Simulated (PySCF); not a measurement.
# C7H14Cl2: results and run times by method

C7H14Cl2 (SMILES CC(C)(Cl)CC(C)(C)Cl) has 23 atoms, and is taken here as neutral and with spin multiplicity 1. A run at the PBE0/def2-SVP level (204 basis functions) finished in 13 s in PySCF, on 1 thread of an Intel Xeon 6975P-C (Granite Rapids). Every run below took under a minute.

Neighbour distances: C–Cl 1.81 to 1.83 Å, C–C 1.52 to 1.54 Å, C–H 1.09 Å. Single points, run with PySCF 2.14.0 (with in-house routines). Settings: density fitting. Hardware for each run: 1 thread of an Intel Xeon 6975P-C (Granite Rapids).

| Method | Basis | Energy (hartree) | HOMO–LUMO gap (eV) | Dipole (D) | Wall time | Notes |
| --- | --- | --- | --- | --- | --- | --- |
| B97-D | 6-31+G* (198 functions) | −1195.37769 | 6.27 | 3.81 | 13 s | continuum solvent, methanol |
| PBE0 | def2-SVP (204 functions) | −1194.46747 | 8.86 | 2.48 | 13 s |  |

No ratio is drawn from the two times, since the runs differ in settings.

Each time is the wall time of a single run on a shared host, where other jobs can slow it. Results belong to these settings; their convergence is not shown here.
